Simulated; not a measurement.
# How long does r²SCAN take for C3H4ClF3?

C3H4ClF3 (SMILES CC(F)C(F)(F)Cl) has 11 atoms, and is taken here as neutral and with spin multiplicity 1. A run at the r²SCAN-D4/def2-SVP level (122 basis functions) took 2.7 s, on 2 threads of an Intel Xeon at 2.7 GHz. Every run below took under ten seconds.

Neighbour distances: C–Cl 1.78 Å, C–F 1.34 to 1.37 Å, C–C 1.52 to 1.54 Å, C–H 1.09 to 1.10 Å. Single points, computed with an electronic-structure code. Hardware for each run: 2 threads of an Intel Xeon at 2.7 GHz.

| Method | Basis | Energy (hartree) | Wall time | Notes |
| --- | --- | --- | --- | --- |
| r²SCAN-D4 | def2-SVP (122 functions) | −875.77253 | 2.7 s | no search from other starts |
| HF | STO-3G (43 functions) | −863.24519 | 0.35 s |  |

No cost ratio is given, since the runs differ in settings.

The r²SCAN-D4/def2-SVP run was launched with `dft run input.yaml --threads 2 --pin off --max-ram 4350MiB --events-out events.jsonl --progress --plain --runs-dir runs`.

Each time is the wall time of a single run on a shared host, where other jobs can slow it. The times of the program are those of a development build of December 2026. Unless noted, its times include a search for a lower state from other starts. The results hold for the settings shown, and need not be converged.
